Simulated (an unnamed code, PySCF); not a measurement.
# C4H8O2SSi: results and run times by method

C4H8O2SSi (SMILES O=CC1CSC1O[SiH3]) has 16 atoms, and is taken here as neutral and with spin multiplicity 1. An NMR calculation at the PBE0/pcSseg-1 level (190 basis functions) finished in PySCF.

Neighbour distances include: C–S 1.83 to 1.85 Å, Si–O 1.64 Å, C–O 1.20 to 1.36 Å, C–C 1.50 to 1.54 Å. Single points, computed with the unnamed code. Hardware for each run: 4 threads of an Arm Neoverse V1.

| Method | Basis | Energy (hartree) | Wall time | Notes |
| --- | --- | --- | --- | --- |
| r²SCAN-D4 | def2-SVP (160 functions) | −994.68501 | 2.7 s | no search from other starts |
| HF | STO-3G (56 functions) | −980.72736 | 0.28 s |  |

No cost ratio is given, since the runs differ in settings.

Another geometry was used too. Neighbour distances include: C–S 1.83 to 1.85 Å, Si–O 1.64 Å, C–O 1.20 to 1.35 Å, C–C 1.50 to 1.54 Å. NMR calculation with field gradients, run with PySCF 2.14.0 (with in-house routines). Settings: pcSseg-1 (190 functions); density fitting; PBE0. Result: mean C shielding 96.3 ppm, mean H shielding 26.70 ppm, HOMO–LUMO gap 5.64 eV.

The r²SCAN-D4/def2-SVP run was launched with `dft run input.yaml --threads 4 --pin off --max-ram 7830MiB --events-out events.jsonl --progress --plain --runs-dir runs`.

Times are wall-clock times, each measured once on a shared host, where other jobs can slow it. The times of the unnamed code are those of a development build of December 2026. Unless noted, its times include a search for a lower state from other starts. Results belong to these settings; their convergence is not shown here.
